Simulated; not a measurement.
# AlSiN2H: results and run times by method

AlSiN2H has 5 atoms, and is taken here as neutral and with spin multiplicity 3, which need not be its ground state. A run at the PBE0/def2-TZVPD level (169 basis functions) took 85 s, on 1 thread of an AMD EPYC (Zen 3).

Neighbour distances: Si–N 1.58 Å, Al–N 1.64 to 1.76 Å, N–H 1.01 Å. Single point, computed with an electronic-structure code. Settings: def2-TZVPD (169 functions); unrestricted. PBE0 took 85 s on 1 thread of an AMD EPYC (Zen 3). Result: energy −641.61538 hartree.

Another geometry was used too. Neighbour distances: Si–N 1.62 Å, Al–N 1.70 to 1.78 Å, N–H 1.02 Å. Single point, run with an electronic-structure code. Settings: def2-SVP (69 functions); unrestricted; no search from other starts. r²SCAN-D4 took 11 s on 1 thread of an AMD EPYC (Zen 3). Result: energy −641.54239 hartree.

The PBE0/def2-TZVPD run was launched with `dft run input.yaml --threads 1 --pin off --max-ram 2610MiB --events-out events.jsonl --progress --plain --runs-dir runs`.

Each time is the wall time of a single run on a shared host, where other jobs can slow it. The times of the program are those of a development build of December 2026. Unless noted, its times include a search for a lower state from other starts. The results hold for the settings shown, and need not be converged.
